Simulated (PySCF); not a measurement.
# The cost of calculations on C5H7Br

C5H7Br (SMILES BrC=CC1CC1) has 13 atoms, and is taken here as neutral and with spin multiplicity 1. A TDDFT calculation at the PBE0/def2-SVPD level (197 basis functions) finished in 59 s in PySCF, on 1 thread of an Intel Xeon at 2.7 GHz.

Neighbour distances: C–Br 1.90 Å, C–C 1.32 to 1.51 Å, C–H 1.08 Å. TDDFT calculation with polarisability and fields on a grid, run with PySCF 2.14.0 (with in-house routines). Settings: def2-SVPD (197 functions); density fitting. PBE0 (6 singlets and 2 triplets) took 59 s on 1 thread of an Intel Xeon at 2.7 GHz. Result: lowest singlet excitation 5.34 eV, HOMO–LUMO gap 6.45 eV.

Neighbour distances: C–Br 1.90 Å, C–C 1.32 to 1.51 Å, C–H 1.08 Å. TDDFT calculation with polarisability, computed with PySCF 2.14.0 (with in-house routines). Settings: cc-pVDZ (132 functions); density fitting. OPBE (6 singlets and 5 triplets) took 22 s on 1 thread of an Arm Neoverse V1. Result: lowest singlet excitation 5.30 eV, HOMO–LUMO gap 4.60 eV.

Each time is the wall time of a single run on a host shared with other jobs, which makes it rough. Results belong to these settings; their convergence is not shown here.
